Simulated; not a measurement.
# C3H6F2Si: results and run times by method

C3H6F2Si (SMILES FC[Si]1(F)CC1) has 12 atoms, and is taken here as neutral and with spin multiplicity 1. A run at the CCSD(T)/def2-TZVPP level (281 basis functions) took 4.9 min, on 4 threads of an AMD EPYC 7B13 (Zen 3). Every run below took under ten minutes.

Neighbour distances include: Si–F 1.60 Å, Si–C 1.81 to 1.88 Å, C–F 1.39 Å, C–C 1.58 Å. Single points, computed with an electronic-structure code. Hardware for each run: 4 threads of an AMD EPYC 7B13 (Zen 3).

| Method | Basis | Energy (hartree) | Correlation energy (hartree) | HOMO–LUMO gap (eV) | Dipole (D) | Wall time | Notes |
| --- | --- | --- | --- | --- | --- | --- | --- |
| LDA | def2-TZVPP (281 functions) | −603.74236 | – | 5.13 | – | 1.6 s |  |
| revPBE-D4 | def2-TZVPP (281 functions) | −607.13354 | – | 5.35 | – | 2.4 s |  |
| B97M-V | def2-TZVPP (281 functions) | −607.13286 | – | 5.88 | – | 8.5 s |  |
| r²SCAN-D4 | def2-TZVPP (281 functions) | −607.09663 | – | 5.93 | 0.30 | 4.6 s | also forces |
| HSE06-D4 | def2-TZVPP (281 functions) | −606.80283 | – | 6.73 | – | 3.7 s |  |
| LC-ωPBE | def2-TZVPP (281 functions) | −607.00110 | – | 12.53 | – | 3.8 s |  |
| PBE0-D4 | def2-TZVPP (281 functions) | −606.82506 | – | 7.51 | – | 3.5 s |  |
| PBE-QIDH | def2-TZVPP (281 functions) | −606.69181 | – | – | – | 13 s | 10 frozen orbitals |
| MP2 | def2-QZVPP (535 functions) | −606.30136 | −1.20979 | – | – | 26 s | 10 frozen orbitals |
| RPA@PBE | def2-TZVPP (281 functions) | −606.78160 | −1.78280 | – | – | 9.0 s | 10 frozen orbitals |
| CCSD(T) | def2-TZVPP (281 functions) | −606.26707 | −1.19900 | – | – | 4.9 min | 10 frozen orbitals |

On like hardware and at like settings, PBE-QIDH/def2-TZVPP took about 7.8 times as long as LDA/def2-TZVPP, RPA@PBE/def2-TZVPP about 5.6 times and CCSD(T)/def2-TZVPP about 180 times. No ratio to LDA/def2-TZVPP is drawn for r²SCAN-D4/def2-TZVPP or MP2/def2-QZVPP, since the runs differ in settings.

The CCSD(T)/def2-TZVPP run was launched with `dft run in.yaml --threads 4 --pin off --events-out ev --progress --plain --max-ram 10444MiB`.

Each time is the wall time of a single run on a host shared with other jobs, which makes it rough. The times of the program are those of a development build of December 2026. Unless noted, its times include a search for a lower state from other starts. Results belong to these settings; their convergence is not shown here.
